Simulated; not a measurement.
# InBNH3O: results and run times by method

InBNH3O has 7 atoms, and is taken here as neutral and with spin multiplicity 3, which need not be its ground state. A run at the PBE0/def2-TZVPD level (197 basis functions) finished in 4.5 min, on 2 threads of an Intel Xeon at 2.5 GHz (Skylake/Cascade Lake). Every run below took under five minutes.

Neighbour distances include: In–O 2.08 Å, B–O 1.37 Å, B–N 1.42 Å, N–H 1.02 Å. Single point, run with an electronic-structure code. Settings: def2-TZVPD (197 functions); unrestricted; core potential. PBE0 took 4.5 min on 2 threads of an Intel Xeon at 2.5 GHz (Skylake/Cascade Lake). Result: energy −346.65035 hartree.

Another geometry was used too. Neighbour distances include: In–O 1.97 Å, B–O 1.34 Å, B–N 1.41 Å, N–H 1.00 to 1.01 Å. Single point, run with an electronic-structure code. Settings: def2-SVP (83 functions); unrestricted; no search from other starts; core potential. r²SCAN-D4 took 7.2 s on 2 threads of an Intel Xeon at 2.5 GHz (Skylake/Cascade Lake). Result: energy −346.62229 hartree.

The PBE0/def2-TZVPD run was launched with `dft run input.yaml --threads 2 --pin off --max-ram 4350MiB --events-out events.jsonl --progress --plain --runs-dir runs`.

Times are wall-clock times, each measured once on a host shared with other jobs, which makes it rough. The program was a development build of December 2026, and later builds may differ in speed. Unless noted, its times include a search for a lower state from other starts. The results hold for the settings shown, and need not be converged.
